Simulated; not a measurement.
# How long does r²SCAN take for MoH2O3F2?

MoH2O3F2 has 8 atoms, and is taken here as neutral and with spin multiplicity 1. A run at the r²SCAN-D4/def2-SVP level (111 basis functions) needed 1.4 s, on 2 threads of an Intel Xeon 6975P-C (Granite Rapids).

Neighbour distances: Mo–F 1.75 to 1.80 Å, Mo–O 1.72 Å, O–O 1.39 Å, O–H 0.96 to 0.98 Å. Single points, computed with an electronic-structure code. Each one ran with 2 threads of an Intel Xeon 6975P-C (Granite Rapids).

| Method | Basis | Energy (hartree) | HOMO–LUMO gap (eV) | Wall time | Notes |
| --- | --- | --- | --- | --- | --- |
| r²SCAN-D4 | def2-SVP (111 functions) | −494.25814 | 1.48 | 1.4 s | no search from other starts; core potential |
| HF | STO-3G (54 functions) | −4354.75823 | – | 0.46 s |  |

No ratio is drawn from the two times, since the runs differ in settings.

The r²SCAN-D4/def2-SVP run was launched with `dft run input.yaml --threads 2 --pin off --max-ram 5220MiB --events-out events.jsonl --progress --plain --runs-dir runs`.

Times are wall-clock times, each measured once on a shared host, where other jobs can slow it. The program was a development build of December 2026, and later builds may differ in speed. Unless noted, its times include a search for a lower state from other starts. Results belong to these settings; their convergence is not shown here.
